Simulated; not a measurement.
# Timings for AlSiH3OCl2: PBE, CCSD(T) and more

AlSiH3OCl2 has 8 atoms, and is taken here with a charge of +1 and with spin multiplicity 2. A run at the CCSD(T)/def2-TZVPP level (241 basis functions) finished in 10 s, on one NVIDIA H100 GPU and 2 threads of an AMD EPYC 7R13 (Zen 3). Every run below took under five minutes.

Neighbour distances: Al–Cl 2.07 Å, Si–O 1.63 Å, Al–O 1.66 Å, Si–H 1.49 Å. Single points, computed with an electronic-structure code. Settings: unrestricted.

| Method | Basis | Energy (hartree) | Correlation energy (hartree) | Wall time | Hardware | Notes |
| --- | --- | --- | --- | --- | --- | --- |
| PBE-D4 | def2-TZVPP (241 functions) | −1528.55271 | – | 26 s | 2 threads, AMD EPYC 7R13 (Zen 3) |  |
| r²SCAN-D4 | def2-TZVPP (241 functions) | −1529.14540 | – | 50 s | 2 threads, AMD EPYC 7R13 (Zen 3) |  |
| B3LYP-D4 | def2-TZVPP (241 functions) | −1529.36821 | – | 49 s | 2 threads, AMD EPYC 7R13 (Zen 3) |  |
| PBE0-D4 | def2-TZVPP (241 functions) | −1528.65937 | – | 49 s | 2 threads, AMD EPYC 7R13 (Zen 3) |  |
| ωB97M-V | def2-TZVPP (241 functions) | −1529.15522 | – | 1.8 min | 2 threads, AMD EPYC 7R13 (Zen 3) |  |
| B2PLYP | def2-TZVPP (241 functions) | −1528.72814 | – | 53 s | 2 threads, AMD EPYC 7R13 (Zen 3) | 21 frozen orbitals |
| MP2 | def2-QZVPP (427 functions) | −1527.26829 | −0.81238 | 23 s | 1 × NVIDIA H100 + 2 threads, AMD EPYC 7R13 (Zen 3) | 21 frozen orbitals |
| CCSD(T) | def2-TZVPP (241 functions) | −1527.26670 | −0.85700 | 10 s | 1 × NVIDIA H100 + 2 threads, AMD EPYC 7R13 (Zen 3) | 21 frozen orbitals |

No ratio to PBE-D4/def2-TZVPP is drawn for the higher levels, because of different hardware or settings or searches for a lower state. The T1 diagnostic reaches 0.061, so coupled cluster is less dependable here than usual.

The CCSD(T)/def2-TZVPP run was launched with `dft run in.yaml --threads 2 --pin off --events-out ev --progress --plain --max-ram 22528MiB --backend cuda --devices 0, --max-vram 18GiB`.

Each time is the wall time of a single run on a host shared with other jobs, which makes it rough. Other jobs may have used the GPU too. The times of the program are those of a development build of December 2026. Unless noted, its times include a search for a lower state from other starts. The results hold for the settings shown, and need not be converged.
